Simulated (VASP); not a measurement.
# What PBE and r²SCAN cost for CeAg

The system is a periodic cell of composition CeAg. A run at the r²SCAN+U level (2 atoms, 8×8×8 k mesh) needed 22 min in VASP, with 1 MPI rank on an AMD EPYC (Zen 5).

Cell: 2 atoms, edges of 3.739, 3.739 and 3.811 Å, angles of 90°, 26.64 Å³ per atom. Single points with forces, stress and populations, computed with VASP 6.6.1. Settings: spin-polarised.
- PBE (plane waves to 500 eV with PAW (Ag, Ce); 5×5×5 mesh): 53 s with 1 MPI rank on an AMD EPYC 7R13 (Zen 3); no gap, pressure −1.1 GPa, net moment 1.11 μB
- PBEsol-D3(BJ) (plane waves to 500 eV with PAW (Ag, Ce); 8×8×8 mesh; also fields on a grid): 2.2 min with 1 MPI rank on an AMD EPYC (Zen 5); no gap, pressure −7.5 GPa, net moment 1.12 μB
- r²SCAN+U (plane waves to 800 eV with PAW (Ag, Ce); 8×8×8 mesh; U = 1.9 eV on Ce; total moment held; also fields on a grid): 22 min with 1 MPI rank on an AMD EPYC (Zen 5); pressure −1.4 GPa, net moment 1.00 μB

No ratio to PBE is drawn for r²SCAN+U, since the runs differ in hardware and settings. The time of r²SCAN+U includes a first step with PBE, which took 6.1 min.

Each step of the r²SCAN+U run was launched with `mpirun -np 1 vasp_std > vasp.out`.

Each time is the wall time of a single run on a shared host, where other jobs can slow it. Some runs may not have reached the lowest state. Results belong to these settings; their convergence is not shown here.
